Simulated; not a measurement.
The cost of calculations on C6H14Si

C6H14Si has 21 atoms, and is taken here as neutral and with spin multiplicity 1. A run at the CCSD(T)/def2-SVP level (172 basis functions) needed 2.8 s, on one NVIDIA H100 GPU and 2 threads of an AMD EPYC 7R13 (Zen 3), building on an earlier run. Every run below took under ten seconds.

Neighbour distances: Si–C 1.89 to 1.92 Å, C–C 1.35 to 1.50 Å, C–H 1.10 to 1.11 Å. Single points, run with an electronic-structure code. Settings: no search from other starts. Each one ran with one NVIDIA H100 GPU and 2 threads of an AMD EPYC 7R13 (Zen 3).

Method     Basis                      Energy (hartree)  Correlation energy (hartree)  HOMO–LUMO gap (eV)  Dipole (D)  Wall time  Notes
BLYP-D4    def2-TZVP (307 functions)  −526.56201        –                             4.97                –           2.9 s      started from an earlier run
PBE-D4     def2-TZVP (307 functions)  −526.19759        –                             4.99                0.76        3.5 s      started from an earlier run; also forces
r²SCAN-D4  def2-TZVP (307 functions)  −526.50087        –                             5.41                –           3.2 s      started from an earlier run
HF         def2-TZVP (307 functions)  −524.40172        –                             12.44               –           2.9 s      started from an earlier run
B3LYP-D4   6-31G (95 functions)       −526.52831        –                             6.98                –           1.7 s
PBE0-D4    def2-TZVP (307 functions)  −526.26776        –                             7.06                –           3.3 s      started from an earlier run
ωB97M-V    def2-TZVP (307 functions)  −526.50938        –                             11.14               –           4.6 s      started from an earlier run
MP2        def2-TZVP (307 functions)  −525.52840        −1.12667                      –                   –           2.3 s      11 frozen orbitals; started from an earlier run
RPA@PBE    def2-TZVP (307 functions)  −526.24641        −1.91400                      –                   –           3.7 s      11 frozen orbitals; started from an earlier run
CCSD(T)    def2-SVP (172 functions)   −525.12559        −1.07957                      –                   –           2.8 s      11 frozen orbitals; started from an earlier run

No ratio to PBE-D4/def2-TZVP is drawn for the higher levels, since the runs differ in settings.

The CCSD(T)/def2-SVP run was launched with:
    dft run in.yaml --threads 2 --pin off --events-out ev --progress --plain --max-ram 22528MiB --backend cuda --devices 0, --max-vram 18GiB

Times are wall-clock times, each measured once on a shared host, where other jobs can slow it. Other jobs may have used the GPU too. The program was a development build of December 2026, and later builds may differ in speed. The results hold for the settings shown, and need not be converged.
